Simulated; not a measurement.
# CH2AlKSi at 2 levels of theory: results, times and hardware

CH2AlKSi has 6 atoms, and is taken here as neutral and with spin multiplicity 1. A run at the r²SCAN-D4/def2-SVP level (84 basis functions) took 0.90 s, on 2 threads of an Intel Xeon Platinum 8581C (Emerald Rapids).

Neighbour distances include: K–Si 3.12 Å, K–Al 3.38 Å, Al–Si 2.57 Å, K–C 2.58 Å. Single points, run with an electronic-structure code. Hardware for each run: 2 threads of an Intel Xeon Platinum 8581C (Emerald Rapids).
- r²SCAN-D4 (def2-SVP, 84 functions; no search from other starts): 0.90 s; energy −1170.68803 hartree
- HF (STO-3G, 38 functions): 0.12 s; energy −1156.10105 hartree

No ratio is drawn from the two times, since the runs differ in settings.

The r²SCAN-D4/def2-SVP run was launched with `dft run input.yaml --threads 2 --pin off --max-ram 4350MiB --events-out events.jsonl --progress --plain --runs-dir runs`.

Times are wall-clock times, each measured once on a shared host, where other jobs can slow it. The times of the program are those of a development build of December 2026. Unless noted, its times include a search for a lower state from other starts. The results hold for the settings shown, and need not be converged.
